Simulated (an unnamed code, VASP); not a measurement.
# The cost of calculations on TiSi7O16

The system is a supercell of composition TiSi7O16. A run at the r²SCAN level (24 atoms, 2×2×1 k mesh) finished in 17 min in VASP, with 1 MPI rank on an AMD EPYC 7R43 (Zen 3).

Starting cell: 24 atoms, edges of 7.045, 7.045 and 7.335 Å, angles of 90°, 15.17 Å³ per atom. Relaxation of the atoms, computed with the unnamed code. Further output: fields on a grid. Settings: plane waves to 420 eV with PAW; a 2×2×2 shifted k mesh; no spin polarisation; PBEsol. Result: gap 4.88 eV.

Another structure of this composition: 24 atoms, edges of 4.115, 4.420 and 15.572 Å, angles of 90°, 11.80 Å³ per atom. Single points with forces, stress and populations, run with VASP 6.6.1. Settings: plane waves to 580 eV with PAW (O, Si, Ti_sv); a 2×2×1 k mesh; spin-polarised.

| Method | Gap (eV) | Pressure (GPa) | Largest force (eV/Å) | Wall time | Hardware | Notes |
| --- | --- | --- | --- | --- | --- | --- |
| r²SCAN | 6.27 | 9.9 | 8.391 | 17 min | 1 MPI rank, AMD EPYC 7R43 (Zen 3) |  |
| r²SCAN | 6.27 | 9.9 | 8.391 | 4.7 min | 1 × NVIDIA H100 + 1 MPI rank, AMD EPYC 7R13 (Zen 3) | also fields on a grid |

No cost ratio is given, since the runs differ in hardware and settings. The forces show that the atoms are well away from equilibrium. The times of r²SCAN (CPU) and r²SCAN (GPU) include a first step with PBE, which took 4.3 min and 1.8 min. A busy host probably lengthened the run of r²SCAN (GPU).

Each step of the r²SCAN (CPU) run was launched with `mpirun -np 1 vasp_std > vasp.out`.

Each time is the wall time of a single run on a host shared with other jobs, which makes it rough. Other jobs may have used the GPU too. Gaps lie between the cell's highest filled and lowest empty level on the k mesh. The 2×2×1 mesh is coarse, and a denser one would cost more. The results hold for the settings shown, and need not be converged.
